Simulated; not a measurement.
# Timings for Si3H3Br: HF and r²SCAN

Si3H3Br has 7 atoms, and is taken here as neutral and with spin multiplicity 1. A run at the r²SCAN-D4/def2-SVP level (101 basis functions) needed 7.8 s, on 1 thread of an AMD EPYC (Zen 3). Every run below took under ten seconds.

Neighbour distances: Si–Br 2.33 Å, Si–Si 2.19 to 2.62 Å, Si–H 1.47 to 1.50 Å. Single points, run with an electronic-structure code. Hardware for each run: 1 thread of an AMD EPYC (Zen 3).
- r²SCAN-D4 (def2-SVP, 101 functions; no search from other starts): 7.8 s; energy −3443.62124 hartree, HOMO–LUMO gap 0.36 eV
- HF (STO-3G, 48 functions): 3.3 s; energy −3402.98770 hartree

No ratio is drawn from the two times, since the runs differ in settings.

The r²SCAN-D4/def2-SVP run was launched with `dft run input.yaml --threads 1 --pin off --max-ram 2610MiB --events-out events.jsonl --progress --plain --runs-dir runs`.

Each time is the wall time of a single run on a host shared with other jobs, which makes it rough. The times of the program are those of a development build of December 2026. Unless noted, its times include a search for a lower state from other starts. The results hold for the settings shown, and need not be converged.
